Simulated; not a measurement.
# CuSi2H5: results and run times by method

CuSi2H5 has 8 atoms, and is taken here as neutral and with spin multiplicity 1. A run at the r²SCAN-D4/def2-SVP level (92 basis functions) finished in 2.4 s, on 1 thread of an Intel Xeon Platinum 8375C (Ice Lake).

Neighbour distances: Si–Si 2.24 Å, Cu–H 1.53 to 1.55 Å, Si–H 1.47 to 1.50 Å. No bond of normal length joins CuH2 and Si2H3, which come within 2.38 Å. Single points, computed with an electronic-structure code. Hardware for each run: 1 thread of an Intel Xeon Platinum 8375C (Ice Lake).

| Method | Basis | Energy (hartree) | HOMO–LUMO gap (eV) | Wall time | Notes |
| --- | --- | --- | --- | --- | --- |
| r²SCAN-D4 | def2-SVP (92 functions) | −2221.84562 | 0.64 | 2.4 s | no search from other starts |
| HF | STO-3G (41 functions) | −2194.16452 | – | 1.7 s |  |

No ratio is drawn from the two times, since the runs differ in settings.

The r²SCAN-D4/def2-SVP run was launched with `dft run input.yaml --threads 1 --pin off --max-ram 2610MiB --events-out events.jsonl --progress --plain --runs-dir runs`.

Each time is the wall time of a single run on a host shared with other jobs, which makes it rough. The times of the program are those of a development build of December 2026. Unless noted, its times include a search for a lower state from other starts. Results belong to these settings; their convergence is not shown here.
